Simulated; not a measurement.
How long does PBE0 take for Na10Br10?

Na10Br10 has 20 atoms, and is taken here with a charge of +1 and with spin multiplicity 2. A run at the PBE0-D4/def2-SVP level (470 basis functions) needed 10 min, on 8 threads of an AMD EPYC.

Neighbour distances: Na–Br 2.78 to 2.92 Å, Na–Na 3.53 to 3.90 Å. Single points, run with an electronic-structure code. Settings: def2-SVP (470 functions); unrestricted; no search from other starts; density fitting. Each run used 8 threads of an AMD EPYC.

Method   Energy (hartree)  Wall time  Notes
PBE-D4   −27356.82023      2.5 min    started from an earlier run
PBE0-D4  −27357.87494      10 min

No cost ratio is given, since the runs differ in settings.

The PBE0-D4 run was launched with:
    dft run in.yaml --threads 8 --pin off --events-out ev --progress --plain --max-ram 19148MiB

Each time is the wall time of a single run on a host shared with other jobs, which makes it rough. The program was a development build of December 2026, and later builds may differ in speed. Results belong to these settings; their convergence is not shown here.
